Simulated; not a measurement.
# What r²SCAN and CCSD(T) cost for CH5GeLiO

CH5GeLiO (SMILES [CH3][GeH]1[Li-][OH+]1) has 9 atoms, and is taken here as neutral and with spin multiplicity 1. A run at the CCSD(T)/def2-TZVP level (154 basis functions) took 43 s, on 2 threads of an Arm Neoverse V1. Every run below took under a minute.

Neighbour distances include: Ge–O 1.98 Å, Ge–C 1.99 Å, Li–Ge 2.43 Å, Li–O 1.71 Å. Single points, computed with an electronic-structure code. Each run used 2 threads of an Arm Neoverse V1.

| Method | Basis | Energy (hartree) | Correlation energy (hartree) | HOMO–LUMO gap (eV) | Dipole (D) | Wall time | Notes |
| --- | --- | --- | --- | --- | --- | --- | --- |
| PBE0 | def2-TZVPD (193 functions) | −2200.54467 | – | 4.29 | 4.60 | 6.3 s | also forces |
| CCSD(T) | def2-TZVP (154 functions) | −2199.31077 | −0.76437 | – | – | 43 s | 11 frozen orbitals |

No cost ratio is given, since the runs differ in settings.

Another geometry was used too. Neighbour distances include: Ge–O 2.12 Å, Ge–C 2.02 Å, Li–Ge 2.55 Å, Li–O 1.65 Å. Single point, computed with an electronic-structure code. Settings: def2-SVP (94 functions); no search from other starts. r²SCAN-D4 took 1.9 s on 2 threads of an Arm Neoverse V1. Result: energy −2200.47452 hartree.

The CCSD(T)/def2-TZVP run was launched with `dft run input.yaml --threads 2 --pin off --max-ram 4350MiB --events-out events.jsonl --progress --plain --runs-dir runs`.

Times are wall-clock times, each measured once on a shared host, where other jobs can slow it. The times of the program are those of a development build of December 2026. Unless noted, its times include a search for a lower state from other starts. Results belong to these settings; their convergence is not shown here.
